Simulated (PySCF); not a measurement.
# How long does r²SCAN take for NdCl4?

NdCl4 has 5 atoms, and is taken here as neutral and with spin multiplicity 1. A run at the r²SCAN level (102 basis functions) needed 7.9 s in PySCF, on 2 threads of an Intel Xeon Platinum 8488C (Sapphire Rapids), building on an earlier run.

Neighbour distances: Nd–Cl 2.45 Å. Single points with forces, computed with PySCF 2.14.0. Settings: Nd lcecp-2-SVP with ECP48, Cl def2-SVP (102 functions); density fitting; 2 f electrons in the core, outside the multiplicity; started from an earlier run. Each one ran with 2 threads of an Intel Xeon Platinum 8488C (Sapphire Rapids).

| Method | Energy (hartree) | HOMO–LUMO gap (eV) | Wall time |
| --- | --- | --- | --- |
| BP86 | −1880.76848 | 4.87 | 6.4 s |
| r²SCAN | −1880.43037 | 5.33 | 7.9 s |

No ratio is drawn from the two times, because of a start from an earlier run.

The r²SCAN run was launched with `OMP_NUM_THREADS=2 python run.py`.

Times are wall-clock times, each measured once on a host shared with other jobs, which makes it rough. Results belong to these settings; their convergence is not shown here.
